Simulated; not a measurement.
# AlSiPH6 at 2 levels of theory: results, times and hardware

AlSiPH6 has 9 atoms, and is taken here with a charge of +1 and with spin multiplicity 2. A run at the r²SCAN-D4/def2-SVP level (84 basis functions) took 3.3 s, on 2 threads of an Intel Xeon Platinum 8259CL (Cascade Lake).

Neighbour distances include: Si–P 2.27 Å, Al–Si 2.69 Å, P–H 1.40 Å, Si–H 1.49 Å. Single points, run with an electronic-structure code. Settings: unrestricted. Each one ran with 2 threads of an Intel Xeon Platinum 8259CL (Cascade Lake).

| Method | Basis | Energy (hartree) | Wall time | Notes |
| --- | --- | --- | --- | --- |
| r²SCAN-D4 | def2-SVP (84 functions) | −876.14070 | 3.3 s | no search from other starts |
| HF | STO-3G (33 functions) | −864.74463 | 0.36 s |  |

No cost ratio is given, since the runs differ in settings.

The r²SCAN-D4/def2-SVP run was launched with `dft run input.yaml --threads 2 --pin off --max-ram 4350MiB --events-out events.jsonl --progress --plain --runs-dir runs`.

Times are wall-clock times, each measured once on a host shared with other jobs, which makes it rough. The times of the program are those of a development build of December 2026. Unless noted, its times include a search for a lower state from other starts. The results hold for the settings shown, and need not be converged.
